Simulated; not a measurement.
# W3O8: results and run times by method

The system is a crystal of composition W3O8. A relaxation of cell and atoms at the r²SCAN level (11 atoms, 4×4×4 k mesh) needed 9.8 min, on 1 thread of an Arm Neoverse V2.

Starting cell: 11 atoms, space group C222, edges of 6.115, 6.115 and 3.798 Å, angles of 90°, 90° and 117°, 11.50 Å³ per atom. Relaxations of cell and atoms, run with an electronic-structure code.
- PBE (plane waves to 420 eV with PAW; 4×4×6 mesh; no spin polarisation): 91 s on 2 threads of an AMD EPYC 7R43 (Zen 3); relaxed volume 11.67 Å³/atom, no gap
- PBEsol (plane waves to 420 eV with PAW; 4×4×6 mesh; no spin polarisation): 45 s on 4 threads of an Arm Neoverse V2; relaxed volume 11.37 Å³/atom, no gap
- r²SCAN (plane waves to 500 eV with PAW; 4×4×4 mesh; spin-polarised; also populations): 9.8 min on 1 thread of an Arm Neoverse V2; relaxed volume 11.41 Å³/atom, no gap, net moment 0.83 μB

No ratio to PBE is drawn for r²SCAN, since the runs differ in hardware and settings.

The r²SCAN run was launched with `dft run input.yaml --threads 1 --pin off --max-ram 3072MiB --backend cpu --events-out ev --progress --plain --runs-dir out`.

Times are wall-clock times, each measured once on a host shared with other jobs, which makes it rough. The times of the program are those of a development build of December 2026. Some runs may not have reached the lowest state. The results hold for the settings shown, and need not be converged.
